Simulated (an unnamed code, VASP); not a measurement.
# CsCaH3: results and run times by method

The system is a crystal of composition CsCaH3. A relaxation of cell and atoms at the r²SCAN+rVV10 level (10 atoms, 6×6×4 k mesh) needed 66 min in VASP, with 1 MPI rank on an AMD EPYC (Zen 5).

Starting cell: 10 atoms, space group P6_3/mmc, edges of 6.540, 6.540 and 6.200 Å, angles of 90°, 90° and 120°, 22.96 Å³ per atom. Relaxation of cell and atoms, run with VASP 6.6.1. Settings: plane waves to 550 eV with PAW (Ca_sv, Cs_sv, H); a 6×6×4 k mesh; no spin polarisation. r²SCAN+rVV10 took 66 min with 1 MPI rank on an AMD EPYC (Zen 5). Result: relaxed volume 23.32 Å³/atom, gap 3.74 eV.

The time of r²SCAN+rVV10 includes a first relaxation with PBE, which took 11 min.

Starting cell: 10 atoms, space group P6_3/mmc, edges of 6.348, 6.348 and 5.655 Å, angles of 90°, 90° and 120°, 19.74 Å³ per atom. Relaxation of cell and atoms, run with the unnamed code. Settings: plane waves to 420 eV with PAW; a 6×6×6 k mesh; no spin polarisation; PBEsol. Result: relaxed volume 22.96 Å³/atom, gap 3.06 eV.

Each step of the r²SCAN+rVV10 run was launched with `mpirun -np 1 vasp_std > vasp.out`.

Times are wall-clock times, each measured once on a shared host, where other jobs can slow it. Gaps are read on the k mesh, which can miss the band edges. Results belong to these settings; their convergence is not shown here.
